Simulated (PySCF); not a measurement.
Timings for CH4B2F2O2: BLYP, B97-2 and more

CH4B2F2O2 (SMILES OB(O)CB(F)F) has 11 atoms, and is taken here as neutral and with spin multiplicity 1. An NMR calculation at the B97-2/pcSseg-1 level (139 basis functions) needed 8.0 s in PySCF, on 1 thread of an Arm Neoverse V2. Every run below took under a minute.

Neighbour distances include: B–F 1.32 Å, B–O 1.36 Å, B–C 1.55 to 1.58 Å, O–H 0.96 Å. NMR calculations, run with PySCF 2.14.0 (with in-house routines). Settings: pcSseg-1 (139 functions); density fitting. Each one ran with 1 thread of an Arm Neoverse V2.

Method     Mean C shielding (ppm)  Mean H shielding (ppm)  HOMO–LUMO gap (eV)  Wall time
BLYP       172.5                   29.66                   7.21                12 s
B97-2      180.9                   29.61                   9.55                8.0 s
CAM-B3LYP  179.1                   29.53                   12.20               11 s
ωB97X-D    181.5                   29.60                   13.69               10 s

On like hardware and at like settings, ωB97X-D took about 0.90 times as long as BLYP. A ratio under one can come from fewer iterations or a quieter host.

Each time is the wall time of a single run on a host shared with other jobs, which makes it rough. The results hold for the settings shown, and need not be converged.
